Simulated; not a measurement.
# C4H6Si2: results and run times by method

C4H6Si2 has 12 atoms, and is taken here as neutral and with spin multiplicity 3, which need not be its ground state. A run at the RPA@HF/def2-TZVPD level (288 basis functions) needed 3.3 min, on 4 threads of an Arm Neoverse V2. Every run below took under five minutes.

Neighbour distances include: Si–Si 2.57 Å, Si–C 1.81 to 1.91 Å, C–C 1.21 to 1.33 Å, Si–H 1.48 to 1.61 Å. Single points, run with an electronic-structure code. Settings: unrestricted. Each run used 4 threads of an Arm Neoverse V2.

| Method | Basis | Energy (hartree) | Correlation energy (hartree) | Wall time | Notes |
| --- | --- | --- | --- | --- | --- |
| B3LYP | aug-cc-pVDZ (200 functions) | −734.81851 | – | 5.0 s | no search from other starts |
| RPA@HF | def2-TZVPD (288 functions) | −733.64379 | −0.96957 | 3.3 min | 14 frozen orbitals |

No cost ratio is given, since the runs differ in settings.

The RPA@HF/def2-TZVPD run was launched with `dft run in.yaml --threads 4 --pin off --events-out ev --progress --plain --max-ram 10444MiB`.

Each time is the wall time of a single run on a shared host, where other jobs can slow it. The program was a development build of December 2026, and later builds may differ in speed. Unless noted, its times include a search for a lower state from other starts. Results belong to these settings; their convergence is not shown here.
